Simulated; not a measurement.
# Ga2BAs3 at 4 levels of theory: results, times and hardware

The system is a crystal of composition Ga2BAs3. A run at the HSE06 level (6 atoms, 6×6×6 k mesh) took 7.2 min, on 4 threads of an Arm Neoverse V2. Every run below took under ten minutes.

Cell: 6 atoms, space group Imm2, edges of 6.575 Å, angles of 146.7°, 60.4° and 131.2°, 19.41 Å³ per atom. Single points with forces, stress and bands on a path, computed with an electronic-structure code. Settings: no spin polarisation. Hardware for each run: 4 threads of an Arm Neoverse V2.

| Method | Basis | k mesh | Gap (eV) | Pressure (GPa) | Largest force (eV/Å) | Wall time | Notes |
| --- | --- | --- | --- | --- | --- | --- | --- |
| PBE | PAW, 420 eV | 8×8×8 | 0.56 | 2.6 | 0.221 | 22 s | also fields on a grid |
| r²SCAN | PAW, 500 eV | 8×8×8 | 0.80 | 0.0 | 0.002 | 35 s | also fields on a grid |
| HSE06 | PAW, 420 eV | 6×6×6 | 1.22 | 0.2 | 0.162 | 7.2 min |  |
| PBE0 | PAW, 420 eV | 6×6×6 | 1.85 | 0.0 | 0.147 | 7.5 min | also fields on a grid |

No ratio to PBE is drawn for r²SCAN, HSE06 or PBE0, since the runs differ in settings.

Starting cell: 6 atoms, space group Imm2, edges of 6.644 Å, angles of 146.7°, 60.4° and 131.2°, 20.02 Å³ per atom. Relaxation of cell and atoms, computed with an electronic-structure code. Settings: plane waves to 500 eV with PAW; an 8×8×8 k mesh; no spin polarisation. r²SCAN took 1.8 min on 4 threads of an Arm Neoverse V2. Result: relaxed volume 19.41 Å³/atom, gap 0.80 eV.

The HSE06 run was launched with `dft run input.yaml --threads 4 --pin off --max-ram 6451MiB --backend cpu --events-out ev --progress --plain --runs-dir out`.

Times are wall-clock times, each measured once on a host shared with other jobs, which makes it rough. The program was a development build of December 2026, and later builds may differ in speed. Gaps are read on the k mesh, which can miss the band edges. The results hold for the settings shown, and need not be converged.
